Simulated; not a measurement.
The cost of calculations on Li7H7

Li7H7 has 14 atoms, and is taken here as neutral and with spin multiplicity 1. A run at the PBE0-D4/def2-TZVP level (140 basis functions) finished in 2.5 s, on 4 threads of an Intel Xeon at 2.5 GHz, building on an earlier run.

Neighbour distances: Li–Li 2.53 to 3.02 Å, Li–H 1.69 to 1.95 Å, H–H 0.76 Å. No bond of normal length joins Li7H5 and H2, which come within 2.05 Å. Single points, run with an electronic-structure code. Settings: def2-TZVP (140 functions); no search from other starts; started from an earlier run. Hardware for each run: 4 threads of an Intel Xeon at 2.5 GHz.

Method     Energy (hartree)  HOMO–LUMO gap (eV)  Wall time
PBE-D4     −56.67720         0.55                2.6 s
r²SCAN-D4  −56.81124         0.81                3.8 s
PBE0-D4    −56.71326         1.38                2.5 s

No ratio to PBE-D4 is drawn for r²SCAN-D4 or PBE0-D4, because of a start from an earlier run.

The PBE0-D4 run was launched with:
    dft run in.yaml --threads 4 --pin off --events-out ev --progress --plain --max-ram 3916MiB

Times are wall-clock times, each measured once on a host shared with other jobs, which makes it rough. The times of the program are those of a development build of December 2026. Results belong to these settings; their convergence is not shown here.
